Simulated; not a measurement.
# The cost of calculations on Si3H5

Si3H5 has 8 atoms, and is taken here with a charge of +1 and with spin multiplicity 1. A run at the r²SCAN-D4/def2-SVP level (79 basis functions) took 1.1 s, on 1 thread of an Intel Xeon 6975P-C (Granite Rapids). Every run below took under ten seconds.

Neighbour distances: Si–Si 2.19 Å, Si–H 1.45 to 1.54 Å. No bond of normal length joins Si2H and SiH4, which come within 2.27 Å. Single points, run with an electronic-structure code. Each run used 1 thread of an Intel Xeon 6975P-C (Granite Rapids).
- r²SCAN-D4 (def2-SVP, 79 functions; no search from other starts): 1.1 s; energy −870.67515 hartree, HOMO–LUMO gap 0.29 eV
- HF (STO-3G, 32 functions): 0.16 s; energy −859.35374 hartree

No ratio is drawn from the two times, since the runs differ in settings.

The r²SCAN-D4/def2-SVP run was launched with `dft run input.yaml --threads 1 --pin off --max-ram 2610MiB --events-out events.jsonl --progress --plain --runs-dir runs`.

Times are wall-clock times, each measured once on a host shared with other jobs, which makes it rough. The times of the program are those of a development build of December 2026. Unless noted, its times include a search for a lower state from other starts. The results hold for the settings shown, and need not be converged.
